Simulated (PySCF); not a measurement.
TaHCl5F: results and run times by method

TaHCl5F has 8 atoms, and is taken here as neutral and with spin multiplicity 1. A run at the CCSD(T)/def2-SVP level (141 basis functions) finished in 8.3 min in PySCF, on 2 threads of an Arm Neoverse V2. Every run below took under ten minutes.

Neighbour distances: Ta–Cl 2.24 to 2.37 Å, Ta–F 2.44 Å, F–H 0.94 Å. Single points, run with PySCF 2.14.0. Settings: density fitting; core potential. Hardware for each run: 2 threads of an Arm Neoverse V2.

Method     Basis                       Energy (hartree)  Correlation energy (hartree)  HOMO–LUMO gap (eV)  Dipole (D)  Wall time  Notes
PBE-D4     def2-TZVPP (311 functions)  −2457.92926       –                             3.22                0.99        51 s
SVWN5      def2-TZVPP (311 functions)  −2450.79653       –                             3.15                0.99        38 s
r²SCAN-D4  def2-TZVPP (311 functions)  −2458.76813       –                             3.59                1.04        1.7 min
B3LYP-D4   def2-TZVPP (311 functions)  −2459.01681       –                             4.77                1.02        54 s
PBE0-D4    def2-TZVPP (311 functions)  −2458.05813       –                             5.21                1.03        51 s
ωB97M-V    def2-TZVPP (311 functions)  −2458.68777       –                             9.39                1.04        2.8 min
PBE-QIDH   def2-TZVPP (311 functions)  −2457.52458       –                             –                   –           58 s       27 frozen orbitals
MP2        def2-TZVPP (311 functions)  −2455.93749       −1.60899                      –                   –           25 s       27 frozen orbitals
CCSD(T)    def2-SVP (141 functions)    −2454.61839       −1.22997                      –                   –           8.3 min    27 frozen orbitals

With matching settings and hardware, ωB97M-V/def2-TZVPP took about 3.3 times as long as PBE-D4/def2-TZVPP, PBE-QIDH/def2-TZVPP about 1.1 times and MP2/def2-TZVPP about 0.49 times. A ratio under one can come from fewer iterations or a quieter host. No ratio to PBE-D4/def2-TZVPP is drawn for CCSD(T)/def2-SVP, since the runs differ in settings.

The CCSD(T)/def2-SVP run was launched with:
    python input.py

Times are wall-clock times, each measured once on a shared host, where other jobs can slow it. Results belong to these settings; their convergence is not shown here.
